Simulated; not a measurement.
CH4BClO2 at 12 levels of theory: results, times and hardware

CH4BClO2 has 9 atoms, and is taken here as neutral and with spin multiplicity 1. A run at the CCSD(T)/def2-TZVPP level (222 basis functions) needed 2.6 min, on 4 threads of an AMD EPYC. Every run below took under five minutes.

Neighbour distances include: B–Cl 1.77 Å, C–O 1.44 Å, B–O 1.24 to 1.63 Å, O–H 0.97 Å. The geometry need not be a minimum. Single points, run with an electronic-structure code. Each one ran with 4 threads of an AMD EPYC.

Method     Basis                       Energy (hartree)  Correlation energy (hartree)  HOMO–LUMO gap (eV)  Wall time  Notes
LDA        def2-TZVPP (222 functions)  −672.97846        –                             –                   1.9 s
PBE-D4     def2-TZVPP (222 functions)  −675.75521        –                             –                   3.0 s
B97M-V     def2-TZVPP (222 functions)  −676.03591        –                             –                   11 s
r²SCAN-D4  def2-TZVPP (222 functions)  −676.04695        –                             –                   5.5 s
HF         STO-3G (33 functions)       −666.44219        –                             –                   0.30 s
B3LYP-D4   def2-TZVPP (222 functions)  −676.22286        –                             –                   4.4 s
PBE0-D4    def2-TZVPP (222 functions)  −675.79815        –                             7.68                4.7 s
ωB97M-V    def2-TZVPP (222 functions)  −676.09311        –                             –                   10 s
B2PLYP     def2-TZVPP (222 functions)  −675.90484        –                             –                   8.5 s      9 frozen orbitals
MP2        def2-QZVPP (418 functions)  −675.32282        −1.01894                      –                   31 s       9 frozen orbitals
RPA@PBE    def2-TZVPP (222 functions)  −675.71473        −1.49171                      –                   8.0 s      9 frozen orbitals
CCSD(T)    def2-TZVPP (222 functions)  −675.29338        −1.01251                      –                   2.6 min    9 frozen orbitals

With matching settings and hardware, B2PLYP/def2-TZVPP took about 2.9 times as long as PBE-D4/def2-TZVPP, RPA@PBE/def2-TZVPP about 2.7 times and CCSD(T)/def2-TZVPP about 53 times. No ratio to PBE-D4/def2-TZVPP is drawn for MP2/def2-QZVPP, since the runs differ in settings.

The CCSD(T)/def2-TZVPP run was launched with:
    dft run in.yaml --threads 4 --pin off --events-out ev --progress --plain --max-ram 9574MiB

Each time is the wall time of a single run on a host shared with other jobs, which makes it rough. The times of the program are those of a development build of December 2026. Unless noted, its times include a search for a lower state from other starts. The results hold for the settings shown, and need not be converged.
